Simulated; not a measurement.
# SiH: results and run times by method

SiH has 2 atoms, and is taken here with a charge of −1 and with spin multiplicity 3, which need not be its ground state. A run at the full CI/aug-cc-pVDZ level (36 basis functions) took 46 s, on 1 thread of an Intel Xeon 6975P-C (Granite Rapids). Every run below took under a minute.

Neighbour distances: Si–H 1.56 Å. Single points, computed with an electronic-structure code.

| Method | Basis | Energy (hartree) | Correlation energy (hartree) | Wall time | Hardware | Notes |
| --- | --- | --- | --- | --- | --- | --- |
| PBE | aug-cc-pVDZ (36 functions) | −289.88260 | – | 0.30 s | 1 thread, Intel Xeon 6975P-C (Granite Rapids) | unrestricted |
| B97M-V | aug-cc-pVDZ (36 functions) | −289.96028 | – | 1.0 s | 1 thread, Intel Xeon 6975P-C (Granite Rapids) | unrestricted |
| r²SCAN | aug-cc-pVDZ (36 functions) | −290.00542 | – | 0.69 s | 1 thread, Intel Xeon 6975P-C (Granite Rapids) | unrestricted |
| HF | aug-cc-pVDZ (36 functions) | −289.45876 | – | 0.27 s | 1 thread, Intel Xeon 6975P-C (Granite Rapids) | unrestricted |
| B3LYP | aug-cc-pVDZ (36 functions) | −290.05449 | – | 0.33 s | 1 thread, Intel Xeon 6975P-C (Granite Rapids) | unrestricted |
| PBE0 | aug-cc-pVDZ (36 functions) | −289.91021 | – | 0.39 s | 1 thread, Intel Xeon 6975P-C (Granite Rapids) | unrestricted |
| ωB97M-V | aug-cc-pVDZ (36 functions) | −290.00388 | – | 1.2 s | 1 thread, Intel Xeon 6975P-C (Granite Rapids) | unrestricted |
| B2PLYP | aug-cc-pVDZ (36 functions) | −289.90240 | – | 0.45 s | 1 thread, Intel Xeon 6975P-C (Granite Rapids) | 5 frozen orbitals; unrestricted |
| MP2 | 6-31G (15 functions) | −289.44492 | −0.02953 | 0.15 s | 1 thread, Intel Xeon 6975P-C (Granite Rapids) | 5 frozen orbitals; unrestricted |
| RPA@PBE | aug-cc-pVDZ (36 functions) | −289.63135 | −0.18097 | 0.39 s | 1 thread, Intel Xeon 6975P-C (Granite Rapids) | 5 frozen orbitals; unrestricted |
| SC-NEVPT2(4,9) | def2-mTZVP (25 functions) | −289.51298 | – | 1.4 s | 1 thread, Intel Xeon 6975P-C (Granite Rapids) | frozen core; restricted open-shell |
| CCSD(T) | aug-cc-pVDZ (36 functions) | −289.56752 | −0.10876 | 0.54 s | 1 thread, Intel Xeon 6975P-C (Granite Rapids) | 5 frozen orbitals; unrestricted |
| CCSD(T) | aug-cc-pVTZ (73 functions) | −289.59345 | −0.12634 | 6.5 s | 1 thread, AMD EPYC 7R13 (Zen 3) | 5 frozen orbitals; unrestricted; also forces |
| CCSDT(Q) | aug-cc-pVDZ (36 functions) | −289.56856 | −0.10980 | 2.5 s | 1 thread, Intel Xeon 6975P-C (Granite Rapids) | 5 frozen orbitals; unrestricted |
| CCSDT(Q) | aug-cc-pVTZ (73 functions) | −289.59478 | −0.12767 | 3.0 s | 1 × NVIDIA H100 + 5 threads, AMD EPYC 7R13 (Zen 3) | 5 frozen orbitals; unrestricted |
| full CI | aug-cc-pVDZ (36 functions) | −289.56859 | – | 46 s | 1 thread, Intel Xeon 6975P-C (Granite Rapids) | 5 frozen orbitals; restricted open-shell |

No ratio to PBE/aug-cc-pVDZ is drawn for the higher levels, because of different hardware or settings or searches for a lower state. The highest filled level lies above zero in at least one run, where the extra charge is then held only by the finite basis. CCSDT(Q)/aug-cc-pVTZ lies 1.33 millihartree below CCSD(T)/aug-cc-pVTZ.

The full CI/aug-cc-pVDZ run was launched with `dft run in.yaml --threads 1 --pin off --events-out ev --progress --plain --max-ram 2393MiB`.

Each time is the wall time of a single run on a shared host, where other jobs can slow it. The program was a development build of December 2026, and later builds may differ in speed. Unless noted, its times include a search for a lower state from other starts. The results hold for the settings shown, and need not be converged.
